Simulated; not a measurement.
C5H9Br at 2 levels of theory: results, times and hardware

C5H9Br (SMILES CCC=C(C)Br) has 15 atoms, and is taken here as neutral and with spin multiplicity 1. A run at the r²SCAN-D4/def2-SVP level (147 basis functions) took 2.0 s, on 4 threads of an Arm Neoverse V1.

Neighbour distances: C–Br 1.93 Å, C–C 1.32 to 1.53 Å, C–H 1.08 to 1.09 Å. Single points, computed with an electronic-structure code. Hardware for each run: 4 threads of an Arm Neoverse V1.

Method     Basis                     Energy (hartree)  Wall time  Notes
r²SCAN-D4  def2-SVP (147 functions)  −2769.50396       2.0 s      no search from other starts
HF         STO-3G (52 functions)     −2736.91660       0.22 s

No cost ratio is given, since the runs differ in settings.

The r²SCAN-D4/def2-SVP run was launched with:
    dft run input.yaml --threads 4 --pin off --max-ram 7830MiB --events-out events.jsonl --progress --plain --runs-dir runs

Times are wall-clock times, each measured once on a host shared with other jobs, which makes it rough. The program was a development build of December 2026, and later builds may differ in speed. Unless noted, its times include a search for a lower state from other starts. The results hold for the settings shown, and need not be converged.
